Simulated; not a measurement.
# Timings for GeSeSO: HF and r²SCAN

GeSeSO (SMILES [S-][O+]=[Ge]=[Se]) has 4 atoms, and is taken here as neutral and with spin multiplicity 3, which need not be its ground state. A run at the r²SCAN-D4/def2-SVP level (96 basis functions) finished in 4.8 s, on 2 threads of an Intel Xeon at 2.7 GHz. Every run below took under a minute.

Neighbour distances: Ge–Se 2.30 Å, Ge–O 1.82 Å, S–O 1.58 Å. Single points, run with an electronic-structure code. Settings: unrestricted. Each one ran with 2 threads of an Intel Xeon at 2.7 GHz.
- r²SCAN-D4 (def2-SVP, 96 functions; no search from other starts): 4.8 s; energy −4951.12825 hartree
- HF (STO-3G, 50 functions): 15 s; energy −4892.28221 hartree

No cost ratio is given, since the runs differ in settings.

The r²SCAN-D4/def2-SVP run was launched with `dft run input.yaml --threads 2 --pin off --max-ram 4350MiB --events-out events.jsonl --progress --plain --runs-dir runs`.

Times are wall-clock times, each measured once on a host shared with other jobs, which makes it rough. The times of the program are those of a development build of December 2026. Unless noted, its times include a search for a lower state from other starts. The results hold for the settings shown, and need not be converged.
